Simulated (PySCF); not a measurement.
# What ωB97X-D and PBE0 cost for C5H7AlN

C5H7AlN (SMILES [AlH3-][c]1ccncc1) has 14 atoms, and is taken here with a charge of −1 and with spin multiplicity 1. A TDDFT calculation at the PBE0/def2-SVPD level (200 basis functions) needed 26 s in PySCF, on 1 thread of an Arm Neoverse V1.

Neighbour distances include: Al–C 2.06 Å, C–N 1.33 Å, C–C 1.38 to 1.40 Å, Al–H 1.61 Å. TDDFT calculation with polarisability, computed with PySCF 2.14.0 (with in-house routines). Settings: def2-SVPD (200 functions); density fitting. PBE0 (6 singlets and 2 triplets) took 26 s on 1 thread of an Arm Neoverse V1. Result: lowest singlet excitation 4.58 eV, HOMO–LUMO gap 5.96 eV.

Another geometry was used too. Neighbour distances include: Al–C 2.04 Å, C–N 1.33 Å, C–C 1.39 to 1.41 Å, Al–H 1.64 Å. TDDFT calculation with polarisability, run with PySCF 2.14.0 (with in-house routines). Settings: def2-SVPD (200 functions); density fitting; continuum solvent, tetrahydrofuran. ωB97X-D (6 singlets) took 68 s on 1 thread of an Intel Xeon at 2.5 GHz. Result: lowest singlet excitation 4.86 eV, HOMO–LUMO gap 9.80 eV.

Each time is the wall time of a single run on a shared host, where other jobs can slow it. Results belong to these settings; their convergence is not shown here.
